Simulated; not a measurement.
# How long does RPA@PBE take for C10H12B2Ru?

C10H12B2Ru has 25 atoms, and is taken here as neutral and with spin multiplicity 1. A run at the RPA@PBE/def2-SVP level (259 basis functions) needed 22 s, on 4 threads of an Arm Neoverse V2, building on an earlier run. Every run below took under a minute.

Neighbour distances include: Ru–C 2.14 to 2.23 Å, Ru–B 2.67 Å, C–C 1.43 to 1.46 Å, B–C 1.53 Å. Single points, computed with an electronic-structure code. Settings: no search from other starts. Each run used 4 threads of an Arm Neoverse V2.

| Method | Basis | Energy (hartree) | Correlation energy (hartree) | HOMO–LUMO gap (eV) | Wall time | Notes |
| --- | --- | --- | --- | --- | --- | --- |
| PBE-D4 | def2-SVP (259 functions) | −532.08482 | – | 3.64 | 7.0 s | core potential; started from an earlier run |
| r²SCAN-D4 | def2-TZVP (484 functions) | −532.89838 | – | 4.01 | 30 s | core potential; started from an earlier run |
| HF | STO-3G (99 functions) | −4827.49664 | – | 12.85 | 1.6 s |  |
| B3LYP-D4 | def2-TZVP (484 functions) | −533.17110 | – | 5.50 | 30 s | core potential; started from an earlier run |
| PBE0-D4 | def2-SVP (259 functions) | −532.09485 | – | 6.04 | 12 s | core potential; started from an earlier run |
| MP2 | def2-SVP (259 functions) | −530.80722 | −2.03104 | – | 12 s | 12 frozen orbitals; core potential; started from an earlier run |
| RPA@PBE | def2-SVP (259 functions) | −531.68428 | −3.03014 | – | 22 s | 12 frozen orbitals; core potential; started from an earlier run |

No ratio to PBE-D4/def2-SVP is drawn for the higher levels, because of different settings or a start from an earlier run.

The RPA@PBE/def2-SVP run was launched with `dft run in.yaml --threads 4 --pin off --events-out ev --progress --plain --max-ram 6963MiB`.

Each time is the wall time of a single run on a host shared with other jobs, which makes it rough. The program was a development build of December 2026, and later builds may differ in speed. Results belong to these settings; their convergence is not shown here.
